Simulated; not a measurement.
# Ga2H4O2Cl2: results and run times by method

Ga2H4O2Cl2 has 10 atoms, and is taken here as neutral and with spin multiplicity 1. A run at the r²SCAN-D4/def2-SVP level (148 basis functions) finished in 2.0 s, on 2 threads of a virtual AMD Turin (Zen 5). Every run below took under ten seconds.

Neighbour distances include: Ga–Ga 2.85 Å, Ga–Cl 2.07 Å, Ga–O 1.70 to 2.02 Å, Ga–H 1.50 to 1.69 Å. Single points, computed with an electronic-structure code. Each one ran with 2 threads of a virtual AMD Turin (Zen 5).

| Method | Basis | Energy (hartree) | HOMO–LUMO gap (eV) | Wall time | Notes |
| --- | --- | --- | --- | --- | --- |
| r²SCAN-D4 | def2-SVP (148 functions) | −4922.10805 | 5.89 | 2.0 s | no search from other starts |
| HF | STO-3G (68 functions) | −4861.14106 | – | 0.69 s |  |

No cost ratio is given, since the runs differ in settings.

The r²SCAN-D4/def2-SVP run was launched with `dft run input.yaml --threads 2 --pin off --max-ram 6090MiB --events-out events.jsonl --progress --plain --runs-dir runs`.

Each time is the wall time of a single run on a shared host, where other jobs can slow it. The times of the program are those of a development build of December 2026. Unless noted, its times include a search for a lower state from other starts. Results belong to these settings; their convergence is not shown here.
